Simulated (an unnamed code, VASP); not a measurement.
# InGaAs2: results and run times by method

The system is a periodic cell of composition InGaAs2. A run at the HSE06 level (24 atoms, 6×6×1 k mesh) needed 6.8 min in the unnamed code, on 8 threads of an Intel Xeon Platinum 8259CL (Cascade Lake).

Cell: 24 atoms, space group P-4m2, edges of 4.151, 4.151 and 35.369 Å, angles of 90°, 25.39 Å³ per atom. Single point, computed with the unnamed code. Settings: plane waves to 420 eV with PAW; a 6×6×1 k mesh; no spin polarisation. HSE06 took 6.8 min on 8 threads of an Intel Xeon Platinum 8259CL (Cascade Lake). Result: gap 0.67 eV.

The cell is the same as above. Single point with forces, stress and fields on a grid, computed with VASP 6.6.1. Settings: plane waves to 500 eV with PAW (As, Ga_d, In_d); an 8×8×1 k mesh; no spin polarisation; PBEsol. Result: no gap, pressure 0.0 GPa.

The HSE06 run was launched with `dft run input.yaml --threads 8 --pin off --max-ram 32768MiB --backend cpu --events-out ev --progress --plain --runs-dir out`.

Times are wall-clock times, each measured once on a host shared with other jobs, which makes it rough. The unnamed code was a development build of December 2026, and later builds may differ in speed. Gaps are read on the k mesh, which can miss the band edges. The results hold for the settings shown, and need not be converged.
